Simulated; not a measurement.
# Timings for AgH2OI: PBE, B2PLYP and more

AgH2OI has 5 atoms, and is taken here as neutral and with spin multiplicity 1. A geometry optimisation at the B2PLYP/def2-TZVPP level (165 basis functions) took 57 s, on 4 threads of an Intel Xeon at 2.7 GHz.

Neighbour distances at the start: Ag–I 2.57 Å, Ag–O 2.25 Å, O–H 0.98 Å. Geometry optimisations, run with an electronic-structure code. Settings: core potential.
- PBE-D4 (def2-SVP, 81 functions): 4.5 s on 2 threads of an Intel Xeon Platinum 8488C (Sapphire Rapids); energy −521.01139 hartree, dipole 7.99 D
- r²SCAN-D4 (def2-TZVPP, 165 functions): 48 s on 4 threads of an Intel Xeon at 2.5 GHz (Skylake/Cascade Lake); energy −521.36578 hartree, dipole 8.24 D
- HF (def2-SVP, 81 functions): 16 s on 2 threads of an Intel Xeon Platinum 8488C (Sapphire Rapids); energy −518.78642 hartree, dipole 10.86 D
- B3LYP-D4 (def2-TZVPP, 165 functions): 57 s on 4 threads of an Intel Xeon at 2.5 GHz (Skylake/Cascade Lake); energy −521.39346 hartree, dipole 8.37 D
- PBE0-D4 (def2-TZVPP, 165 functions): 19 s on 4 threads of an Intel Xeon at 2.7 GHz; energy −521.16569 hartree, dipole 8.55 D
- B2PLYP (def2-TZVPP, 165 functions; 5 frozen orbitals): 57 s on 4 threads of an Intel Xeon at 2.7 GHz; energy −520.93485 hartree

No ratio to PBE-D4/def2-SVP is drawn for the higher levels, since the runs differ in hardware and settings.

The B2PLYP/def2-TZVPP run was launched with `dft run input.yaml --threads 4 --pin off --max-ram 10240MiB --backend cpu --events-out ev --progress --plain --runs-dir out`.

Each time is the wall time of a single run on a host shared with other jobs, which makes it rough. The times of the program are those of a development build of December 2026. Unless noted, its times include a search for a lower state from other starts. Results belong to these settings; their convergence is not shown here.
